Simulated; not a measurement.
# Timings for C5Ge2: PBE, CCSD(T) and more

C5Ge2 has 7 atoms, and is taken here as neutral and with spin multiplicity 1. A run at the CCSD(T)/def2-SVP level (134 basis functions) finished in 53 s, on 4 threads of an Arm Neoverse V1, building on an earlier run.

Neighbour distances: Ge–Ge 2.82 Å, Ge–C 1.82 Å, C–C 1.29 to 1.32 Å. Single points, run with an electronic-structure code. Settings: no search from other starts. Each one ran with 4 threads of an Arm Neoverse V1.

| Method | Basis | Energy (hartree) | Correlation energy (hartree) | HOMO–LUMO gap (eV) | Dipole (D) | Wall time | Notes |
| --- | --- | --- | --- | --- | --- | --- | --- |
| PBE-D4 | def2-TZVP (251 functions) | −4343.54658 | – | 1.76 | – | 3.4 s | started from an earlier run |
| r²SCAN-D4 | def2-TZVP (251 functions) | −4344.25573 | – | 1.89 | 2.11 | 8.0 s | started from an earlier run; also forces |
| HF | 6-31G (99 functions) | −4339.04153 | – | 6.63 | – | 1.0 s |  |
| B3LYP-D4 | def2-TZVP (251 functions) | −4344.48897 | – | 2.67 | – | 6.0 s | started from an earlier run |
| PBE0-D4 | def2-TZVP (251 functions) | −4343.62018 | – | 2.98 | – | 8.5 s | started from an earlier run |
| ωB97M-V | def2-TZVP (251 functions) | −4344.07257 | – | 6.27 | – | 20 s | started from an earlier run |
| MP2 | def2-TZVP (251 functions) | −4341.09594 | −1.24829 | – | – | 31 s | 23 frozen orbitals; started from an earlier run |
| RPA@PBE | def2-TZVP (251 functions) | −4341.59605 | −1.84373 | – | – | 8.5 s | 23 frozen orbitals; started from an earlier run |
| CCSD(T) | def2-SVP (134 functions) | −4340.24001 | −1.13459 | – | – | 53 s | 23 frozen orbitals; started from an earlier run |

No ratio to PBE-D4/def2-TZVP is drawn for the higher levels, because of different settings or a start from an earlier run.

The CCSD(T)/def2-SVP run was launched with `dft run in.yaml --threads 4 --pin off --events-out ev --progress --plain --max-ram 4787MiB`.

Each time is the wall time of a single run on a shared host, where other jobs can slow it. The program was a development build of December 2026, and later builds may differ in speed. Results belong to these settings; their convergence is not shown here.
